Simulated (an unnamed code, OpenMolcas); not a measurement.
# How long does B3LYP take for C5H12S?

C5H12S (SMILES CSC(C)(C)C) has 18 atoms, and is taken here as neutral and with spin multiplicity 3, which need not be its ground state. A run at the B3LYP/6-31G* level (118 basis functions) needed 39 s in the unnamed code, on 1 thread of an Arm Neoverse V2.

Neighbour distances: C–S 1.80 to 1.83 Å, C–C 1.52 Å, C–H 1.09 Å. Single points, run with the unnamed code. Settings: unrestricted. Each one ran with 1 thread of an Arm Neoverse V2.
- HF (3-21G, 82 functions): 6.6 s; energy −590.58531 hartree
- B3LYP (6-31G*, 118 functions): 39 s; energy −595.75461 hartree

No ratio is drawn from the two times, since the runs differ in settings.

Another geometry was used too. Neighbour distances: C–S 1.81 to 1.86 Å, C–C 1.52 to 1.53 Å, C–H 1.09 Å. Single point, run with OpenMolcas 26.06. Settings: 6-311++G** (224 functions); unrestricted; RICD fitting; BLYP. Result: energy −595.70410 hartree, dipole 3.31 D.

The B3LYP/6-31G* run was launched with `dft run run.yaml --threads 1 --pin off --max-ram 3480MiB --events-out events.jsonl --progress --plain --runs-dir runs`.

Times are wall-clock times, each measured once on a host shared with other jobs, which makes it rough. The times of the unnamed code are those of a development build of December 2026. Unless noted, its times include a search for a lower state from other starts. The results hold for the settings shown, and need not be converged.
